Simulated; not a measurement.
# Timings for SiC2N4: PBE, HSE06 and more

The system is a crystal of composition SiC2N4. A run at the HSE06 level (14 atoms, 4×6×4 k mesh) finished in 87 s, on one NVIDIA H100 GPU and 2 threads of an AMD EPYC 7R13 (Zen 3). Every run below took under five minutes.

Cell: 14 atoms, space group P2_1/m, edges of 6.779, 2.579 and 6.865 Å, angles of 90°, 119.1° and 90°, 7.49 Å³ per atom. Single points with forces, stress and bands on a path, computed with an electronic-structure code. Settings: no spin polarisation. Each run used one NVIDIA H100 GPU and 2 threads of an AMD EPYC 7R13 (Zen 3).

| Method | Basis | k mesh | Gap (eV) | Pressure (GPa) | Largest force (eV/Å) | Wall time | Notes |
| --- | --- | --- | --- | --- | --- | --- | --- |
| PBE | PAW, 420 eV | 4×10×4 | 2.57 | 5.7 | 0.378 | 5.5 s |  |
| r²SCAN | PAW, 500 eV | 4×10×4 | 3.03 | 0.0 | 0.004 | 6.0 s |  |
| HSE06 | PAW, 420 eV | 4×6×4 | 3.97 | −4.0 | 0.373 | 87 s | also fields on a grid |
| PBE0 | PAW, 420 eV | 4×6×4 | 4.74 | −4.1 | 0.371 | 1.9 min |  |

No ratio to PBE is drawn for r²SCAN, HSE06 or PBE0, since the runs differ in settings.

Starting cell: 14 atoms, space group P2_1/m, edges of 6.822, 2.591 and 6.899 Å, angles of 90°, 119° and 90°, 7.62 Å³ per atom. Relaxation of cell and atoms, computed with an electronic-structure code. Settings: plane waves to 500 eV with PAW; a 4×8×4 k mesh; no spin polarisation. r²SCAN took 13 s on one NVIDIA H100 GPU and 2 threads of an AMD EPYC 7R13 (Zen 3). Result: relaxed volume 7.49 Å³/atom, gap 2.99 eV.

Each time is the wall time of a single run on a shared host, where other jobs can slow it. Other jobs may have used the GPU too. The times of the program are those of a development build of December 2026. Gaps are read on the k mesh, which can miss the band edges. Results belong to these settings; their convergence is not shown here.
